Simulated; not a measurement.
# What HF and r²SCAN cost for ZnBH2Cl

ZnBH2Cl (SMILES Cl[B+][ZnH2-]) has 5 atoms, and is taken here as neutral and with spin multiplicity 1. A run at the r²SCAN-D4/def2-SVP level (73 basis functions) finished in 0.94 s, on 2 threads of an Arm Neoverse V2. Every run below took under ten seconds.

Neighbour distances: Zn–B 2.18 Å, B–Cl 1.57 Å, Zn–H 1.52 Å. Single points, computed with an electronic-structure code. Each run used 2 threads of an Arm Neoverse V2.
- r²SCAN-D4 (def2-SVP, 73 functions; no search from other starts): 0.94 s; energy −2265.04077 hartree
- HF (STO-3G, 34 functions): 0.42 s; energy −2237.17386 hartree

No ratio is drawn from the two times, since the runs differ in settings.

The r²SCAN-D4/def2-SVP run was launched with `dft run input.yaml --threads 2 --pin off --max-ram 4350MiB --events-out events.jsonl --progress --plain --runs-dir runs`.

Times are wall-clock times, each measured once on a shared host, where other jobs can slow it. The program was a development build of December 2026, and later builds may differ in speed. Unless noted, its times include a search for a lower state from other starts. Results belong to these settings; their convergence is not shown here.
